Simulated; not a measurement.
# How long does CCSD(T) take for C7H10O?

C7H10O (SMILES CCC1=C(C(C)=O)C1) has 18 atoms, and is taken here as neutral and with spin multiplicity 1. A run at the CCSD(T)/def2-SVP level (162 basis functions) took 33 s, on 2 threads of an Intel Xeon 6975P-C (Granite Rapids).

Neighbour distances: C–O 1.22 Å, C–C 1.31 to 1.53 Å, C–H 1.10 to 1.11 Å. Single points, computed with an electronic-structure code. Hardware for each run: 2 threads of an Intel Xeon 6975P-C (Granite Rapids).

| Method | Basis | Energy (hartree) | Correlation energy (hartree) | Wall time | Notes |
| --- | --- | --- | --- | --- | --- |
| MP2 | def2-TZVPP (388 functions) | −347.18723 | −1.38118 | 16 s | 8 frozen orbitals |
| CCSD(T) | def2-SVP (162 functions) | −346.66495 | −1.24350 | 33 s | 8 frozen orbitals |

No ratio is drawn from the two times, since the runs differ in settings.

Another geometry was used too. Neighbour distances: C–O 1.21 Å, C–C 1.31 to 1.53 Å, C–H 1.08 to 1.10 Å. Single point, run with an electronic-structure code. Settings: def2-SVP (162 functions); no search from other starts. r²SCAN-D4 took 2.3 s on 2 threads of an Intel Xeon 6975P-C (Granite Rapids). Result: energy −347.44491 hartree, HOMO–LUMO gap 3.24 eV.

The CCSD(T)/def2-SVP run was launched with `dft run input.yaml --threads 2 --pin off --max-ram 5220MiB --events-out events.jsonl --progress --plain --runs-dir runs`.

Times are wall-clock times, each measured once on a shared host, where other jobs can slow it. The times of the program are those of a development build of December 2026. Unless noted, its times include a search for a lower state from other starts. Results belong to these settings; their convergence is not shown here.
